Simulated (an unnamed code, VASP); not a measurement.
# Timings for Zn12S11: HSE06 and more

The system is a supercell of composition Zn12S11 with a charge of +1 per cell. A run at the HSE06 level (23 atoms, 1×1×1 shifted k mesh) needed 9.9 s in the unnamed code, on one NVIDIA H100 GPU and 4 threads of an AMD EPYC 7R13 (Zen 3).

Cell: 23 atoms, edges of 7.575, 7.575 and 11.362 Å, angles of 60°, 20.04 Å³ per atom. Single points with forces, populations and analysis of states, run with the unnamed code. Settings: a 1×1×1 shifted k mesh; spin-polarised; symmetry off.
- r²SCAN (plane waves to 500 eV with PAW): 42 s on 4 threads of an AMD EPYC 7R13 (Zen 3); gap 0.83 eV, largest force 0.109 eV/Å, net moment 1.00 μB
- HSE06 (plane waves to 420 eV with PAW): 9.9 s on one NVIDIA H100 GPU and 4 threads of an AMD EPYC 7R13 (Zen 3); largest force 0.175 eV/Å

No ratio is drawn from the two times, since the runs differ in hardware and settings. At one k point in this cell, the results of HSE06 may be off.

Another structure of this composition: 23 atoms, edges of 6.621, 6.621 and 12.520 Å, angles of 90°, 90° and 120°, 20.67 Å³ per atom. Single points with forces, stress and populations, run with VASP 6.6.1. Settings: a 3×3×2 k mesh; spin-polarised.
- PBE (plane waves to 400 eV with PAW (S, Zn)): no gap, largest force 0.014 eV/Å, net moment 0.78 μB
- r²SCAN (plane waves to 440 eV with PAW (S, Zn); also field gradients): no gap, largest force 0.079 eV/Å, net moment 0.89 μB

The HSE06 run was launched with `dft run in.yaml --threads 4 --pin off --max-ram 42750MiB --runs-dir r --events-out ev --progress --plain --backend cuda --devices 0, --max-vram 37GiB`.

Times are wall-clock times, each measured once on a host shared with other jobs, which makes it rough. Other jobs may have used the GPU too. The times of the unnamed code are those of a development build of December 2026. With spin, its times can include a search for a lower state. Gaps lie between the cell's highest filled and lowest empty level on the k mesh. The 1×1×1 mesh is coarse, and a denser one would cost more. Results belong to these settings; their convergence is not shown here.
